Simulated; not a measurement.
# CBF2Ga at 2 levels of theory: results, times and hardware

CBF2Ga (SMILES FC#[B-][Ga+][F]) has 5 atoms, and is taken here as neutral and with spin multiplicity 1. A run at the r²SCAN-D4/def2-SVP level (88 basis functions) finished in 2.6 s, on 1 thread of an Arm Neoverse V1.

Neighbour distances: Ga–F 1.77 Å, Ga–B 1.95 Å, C–F 1.31 Å, B–C 1.31 Å. Single points, run with an electronic-structure code. Each one ran with 1 thread of an Arm Neoverse V1.
- r²SCAN-D4 (def2-SVP, 88 functions; no search from other starts): 2.6 s; energy −2186.81516 hartree
- HF (STO-3G, 38 functions): 0.42 s; energy −2158.56263 hartree

No ratio is drawn from the two times, since the runs differ in settings.

The r²SCAN-D4/def2-SVP run was launched with `dft run input.yaml --threads 1 --pin off --max-ram 2610MiB --events-out events.jsonl --progress --plain --runs-dir runs`.

Times are wall-clock times, each measured once on a shared host, where other jobs can slow it. The program was a development build of December 2026, and later builds may differ in speed. Unless noted, its times include a search for a lower state from other starts. The results hold for the settings shown, and need not be converged.
